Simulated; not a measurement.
# The cost of calculations on K2LiRuF6

The system is a crystal of composition K2LiRuF6. A run at the r²SCAN level (10 atoms, 6×6×6 k mesh) finished in 5.9 min, on 2 threads of an Intel Xeon at 2.7 GHz. Every run below took under ten minutes.

Cell: 10 atoms, space group Fm-3m, edges of 5.803 Å, angles of 60°, 13.82 Å³ per atom. Single points with forces, stress and populations, run with an electronic-structure code. Settings: spin-polarised.

| Method | Basis | k mesh | Gap (eV) | Pressure (GPa) | Largest force (eV/Å) | Net moment (μB) | Wall time | Hardware | Notes |
| --- | --- | --- | --- | --- | --- | --- | --- | --- | --- |
| LDA | PAW, 500 eV | 6×6×6 | none | −8.4 | 0.611 | 1.00 | 54 s | 2 threads, Intel Xeon at 2.7 GHz | also Bader charges and fields on a grid |
| PBE | PAW, 420 eV | 4×4×4 | none | −0.5 | 0.148 | 1.00 | 13 s | 1 thread, Arm Neoverse V2 |  |
| r²SCAN | PAW, 500 eV | 6×6×6 | 0.71 | −3.6 | 0.277 | 1.00 | 5.9 min | 2 threads, Intel Xeon at 2.7 GHz | also Bader charges and fields on a grid |

No ratio to PBE is drawn for r²SCAN, since the runs differ in hardware and settings. r²SCAN gives a gap of 0.71 eV where LDA gives none.

The r²SCAN run was launched with `dft run input.yaml --threads 2 --pin off --max-ram 4096MiB --backend cpu --events-out ev --progress --plain --runs-dir out`.

Times are wall-clock times, each measured once on a shared host, where other jobs can slow it. The program was a development build of December 2026, and later builds may differ in speed. With spin, its times can include a search for a lower state. Gaps are read on the k mesh, which can miss the band edges. Results belong to these settings; their convergence is not shown here.
